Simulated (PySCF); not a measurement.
# How long does PBE0 take for C5H2FN3S?

C5H2FN3S (SMILES C=C(C#N)c1nsc(F)n1) has 12 atoms, and is taken here as neutral and with spin multiplicity 1. A TDDFT calculation at the PBE0/def2-SVPD level (226 basis functions) needed 44 s in PySCF, on 1 thread of an Arm Neoverse V1. Every run below took under a minute.

Neighbour distances include: N–S 1.62 Å, C–S 1.75 Å, C–F 1.31 Å, C–N 1.14 to 1.36 Å. TDDFT calculations with polarisability, computed with PySCF 2.14.0 (with in-house routines). Settings: density fitting. Hardware for each run: 1 thread of an Arm Neoverse V1.

| Method | Basis | Lowest singlet excitation (eV) | HOMO–LUMO gap (eV) | Wall time | Notes |
| --- | --- | --- | --- | --- | --- |
| PBE0 | def2-SVPD (226 functions) | 5.14 | 5.46 | 44 s | 6 singlets and 2 triplets |
| X3LYP | 6-31++G** (196 functions) | 5.11 | 5.21 | 27 s | 6 singlets and 2 triplets; Tamm–Dancoff |

No cost ratio is given, since the runs differ in settings.

Times are wall-clock times, each measured once on a host shared with other jobs, which makes it rough. The results hold for the settings shown, and need not be converged.
